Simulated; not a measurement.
# GaSiHO at 12 levels of theory: results, times and hardware

GaSiHO has 4 atoms, and is taken here with a charge of +1 and with spin multiplicity 2. A run at the CCSDT(Q)/cc-pVDZ level (64 basis functions) took 2.7 min, on 1 thread of an Arm Neoverse N1.

Neighbour distances: Ga–Si 2.34 Å, Ga–O 1.73 Å, O–H 0.95 Å. Single points, run with an electronic-structure code. Each one ran with 1 thread of an Arm Neoverse N1.

| Method | Basis | Energy (hartree) | Correlation energy (hartree) | Wall time | Notes |
| --- | --- | --- | --- | --- | --- |
| PBE | cc-pVDZ (64 functions) | −2289.29822 | – | 14 s | unrestricted |
| r²SCAN | cc-pVDZ (64 functions) | −2289.73133 | – | 17 s | unrestricted |
| HF | cc-pVDZ (64 functions) | −2287.31015 | – | 9.5 s | unrestricted |
| B3LYP | cc-pVDZ (64 functions) | −2289.88185 | – | 8.0 s | unrestricted |
| HSE06 | cc-pVDZ (64 functions) | −2289.34845 | – | 10 s | unrestricted |
| PBE0 | cc-pVDZ (64 functions) | −2289.35799 | – | 7.0 s | unrestricted |
| B2PLYP | cc-pVDZ (64 functions) | −2289.21468 | – | 9.5 s | 20 frozen orbitals; unrestricted |
| MP2 | 6-31G (53 functions) | −2287.14697 | −0.18045 | 9.0 s | 20 frozen orbitals; restricted open-shell; also forces |
| RPA@PBE | cc-pVDZ (64 functions) | −2287.75388 | −0.49019 | 18 s | 20 frozen orbitals; unrestricted |
| SC-NEVPT2(9,9) | cc-pVDZ (64 functions) | −2287.57972 | – | 21 s | frozen core; restricted open-shell |
| CCSD(T) | cc-pVDZ (64 functions) | −2287.63126 | −0.32477 | 21 s | 20 frozen orbitals; restricted open-shell |
| CCSDT(Q) | cc-pVDZ (64 functions) | −2287.63337 | −0.32687 | 2.7 min | 20 frozen orbitals; restricted open-shell |

No ratio to PBE/cc-pVDZ is drawn for the higher levels, because of different settings or searches for a lower state. CCSDT(Q)/cc-pVDZ lies 2.11 millihartree below CCSD(T)/cc-pVDZ.

The CCSDT(Q)/cc-pVDZ run was launched with `dft run in.yaml --threads 1 --pin off --events-out ev --progress --plain --max-ram 2393MiB`.

Each time is the wall time of a single run on a host shared with other jobs, which makes it rough. The times of the program are those of a development build of December 2026. Unless noted, its times include a search for a lower state from other starts. Results belong to these settings; their convergence is not shown here.
